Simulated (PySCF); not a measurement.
# How long does PBE0 take for C7H8N2?

C7H8N2 (SMILES C=C(C)c1cnccn1) has 17 atoms, and is taken here as neutral and with spin multiplicity 1. An NMR calculation at the PBE0/pcSseg-1 level (193 basis functions) needed 33 s in PySCF, on 1 thread of an Intel Xeon at 2.7 GHz. Every run below took under five minutes.

Neighbour distances: C–N 1.32 to 1.34 Å, C–C 1.34 to 1.50 Å, C–H 1.09 to 1.10 Å. NMR calculation, run with PySCF 2.14.0 (with in-house routines). Settings: pcSseg-1 (193 functions); density fitting; continuum solvent, chloroform. PBE0 took 33 s on 1 thread of an Intel Xeon at 2.7 GHz. Result: mean C shielding 56.4 ppm, mean H shielding 25.49 ppm, HOMO–LUMO gap 5.26 eV.

Another geometry was used too. Neighbour distances: C–N 1.32 to 1.34 Å, C–C 1.33 to 1.50 Å, C–H 1.08 to 1.09 Å. NMR calculation, run with PySCF 2.14.0 (with in-house routines). Settings: pcSseg-1 (193 functions); density fitting. BP86 took 99 s on 1 thread of an AMD EPYC. Result: mean C shielding 56.0 ppm, mean H shielding 25.95 ppm, HOMO–LUMO gap 3.06 eV.

Times are wall-clock times, each measured once on a shared host, where other jobs can slow it. Results belong to these settings; their convergence is not shown here.
